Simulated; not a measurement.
# The cost of calculations on SnGeHBrF2

SnGeHBrF2 has 6 atoms, and is taken here as neutral and with spin multiplicity 1. A run at the r²SCAN-D4/def2-SVP level (123 basis functions) needed 1.5 s, on 2 threads of an Intel Xeon 6975P-C (Granite Rapids).

Neighbour distances: Sn–Br 2.70 Å, Ge–Br 2.65 Å, Sn–F 2.05 Å, Ge–F 1.81 Å. No bond of normal length joins SnGeBrF2 and H, which come within 2.05 Å. Single points, run with an electronic-structure code. Each run used 2 threads of an Intel Xeon 6975P-C (Granite Rapids).

| Method | Basis | Energy (hartree) | HOMO–LUMO gap (eV) | Wall time | Notes |
| --- | --- | --- | --- | --- | --- |
| r²SCAN-D4 | def2-SVP (123 functions) | −5065.11699 | 3.87 | 1.5 s | no search from other starts; core potential |
| HF | STO-3G (74 functions) | −10756.34791 | – | 0.68 s |  |

No ratio is drawn from the two times, since the runs differ in settings.

The r²SCAN-D4/def2-SVP run was launched with `dft run input.yaml --threads 2 --pin off --max-ram 4350MiB --events-out events.jsonl --progress --plain --runs-dir runs`.

Times are wall-clock times, each measured once on a host shared with other jobs, which makes it rough. The times of the program are those of a development build of December 2026. Unless noted, its times include a search for a lower state from other starts. The results hold for the settings shown, and need not be converged.
